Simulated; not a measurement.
What BLYP and CCSD(T) cost for C4H4HfO2

C4H4HfO2 (SMILES C#[C][Hf]([OH])([OH])[C]#C) has 11 atoms, and is taken here as neutral and with spin multiplicity 1. A run at the CCSD(T)/def2-SVP level (136 basis functions) took 29 s, on 4 threads of an Arm Neoverse V2. Every run below took under a minute.

Neighbour distances include: Hf–O 1.90 Å, Hf–C 2.20 Å, C–C 1.21 Å, O–H 0.95 Å. Single points, computed with an electronic-structure code. Settings: core potential. Each run used 4 threads of an Arm Neoverse V2.

Method     Basis                       Energy (hartree)  Correlation energy (hartree)  HOMO–LUMO gap (eV)  Dipole (D)  Wall time  Notes
BLYP-D4    def2-TZVPP (298 functions)  −353.39458        –                             4.30                –           3.0 s
revPBE-D4  def2-TZVPP (298 functions)  −353.44280        –                             4.39                –           3.0 s
B97M-V     def2-TZVPP (298 functions)  −353.43293        –                             4.73                –           15 s
r²SCAN-D4  def2-TZVPP (298 functions)  −353.32167        –                             4.76                2.25        7.0 s      also forces
HSE06-D4   def2-TZVPP (298 functions)  −353.07945        –                             5.57                –           4.9 s
LC-ωPBE    def2-TZVPP (298 functions)  −353.25865        –                             11.31               –           3.7 s
PBE0-D4    def2-TZVPP (298 functions)  −353.09642        –                             6.34                –           4.6 s
PBE-QIDH   def2-TZVPP (298 functions)  −352.96625        –                             –                   –           10 s       6 frozen orbitals
MP2        def2-TZVPP (298 functions)  −352.58771        −1.39409                      –                   –           6.0 s      6 frozen orbitals
RPA@PBE    def2-TZVPP (298 functions)  −353.23984        −2.13298                      –                   –           12 s       6 frozen orbitals
CCSD(T)    def2-SVP (136 functions)    −351.96368        −1.15770                      –                   –           29 s       6 frozen orbitals

On like hardware and at like settings, PBE-QIDH/def2-TZVPP took about 3.4 times as long as BLYP-D4/def2-TZVPP, MP2/def2-TZVPP about 2.0 times and RPA@PBE/def2-TZVPP about 3.9 times. No ratio to BLYP-D4/def2-TZVPP is drawn for r²SCAN-D4/def2-TZVPP or CCSD(T)/def2-SVP, since the runs differ in settings.

The CCSD(T)/def2-SVP run was launched with:
    dft run in.yaml --threads 4 --pin off --events-out ev --progress --plain --max-ram 11315MiB

Each time is the wall time of a single run on a shared host, where other jobs can slow it. The times of the program are those of a development build of December 2026. Unless noted, its times include a search for a lower state from other starts. The results hold for the settings shown, and need not be converged.
